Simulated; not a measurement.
# How long does CCSD(T) take for AgCu4?

AgCu4 has 5 atoms, and is taken here with a charge of +1 and with spin multiplicity 1. A run at the CCSD(T)/def2-SVP level (155 basis functions) finished in 46 s, on 4 threads of an Intel Xeon Platinum 8375C (Ice Lake), building on an earlier run.

Neighbour distances: Ag–Cu 2.62 Å, Cu–Cu 2.35 to 2.44 Å. Single points, computed with an electronic-structure code. Settings: no search from other starts. Each one ran with 4 threads of an Intel Xeon Platinum 8375C (Ice Lake).

| Method | Basis | Energy (hartree) | Correlation energy (hartree) | HOMO–LUMO gap (eV) | Wall time | Notes |
| --- | --- | --- | --- | --- | --- | --- |
| PBE-D4 | def2-TZVP (220 functions) | −6708.02454 | – | 0.97 | 4.0 s | core potential; started from an earlier run; also forces |
| revPBE-D4 | def2-TZVP (220 functions) | −6708.64702 | – | 0.98 | 3.1 s | core potential; started from an earlier run |
| r²SCAN-D4 | def2-TZVP (220 functions) | −6708.96235 | – | 1.17 | 6.5 s | core potential; started from an earlier run |
| HF | STO-3G (99 functions) | −11627.86333 | – | 5.47 | 12 s |  |
| B3LYP-D4 | def2-TZVP (220 functions) | −6709.20796 | – | 2.02 | 7.0 s | core potential; started from an earlier run |
| PBE0-D4 | def2-TZVP (220 functions) | −6707.97053 | – | 2.37 | 8.5 s | core potential; started from an earlier run |
| ωB97X-V | def2-TZVP (220 functions) | −6708.25381 | – | 5.92 | 16 s | core potential; started from an earlier run |
| MP2 | def2-TZVP (220 functions) | −6703.91145 | −2.23517 | – | 9.0 s | 36 frozen orbitals; core potential; started from an earlier run |
| CCSD(T) | def2-SVP (155 functions) | −6702.27706 | −1.54026 | – | 46 s | 36 frozen orbitals; core potential; started from an earlier run |

No ratio to PBE-D4/def2-TZVP is drawn for the higher levels, since the runs differ in settings.

The CCSD(T)/def2-SVP run was launched with `dft run in.yaml --threads 4 --pin off --events-out ev --progress --plain --max-ram 4787MiB`.

Each time is the wall time of a single run on a shared host, where other jobs can slow it. The program was a development build of December 2026, and later builds may differ in speed. The results hold for the settings shown, and need not be converged.
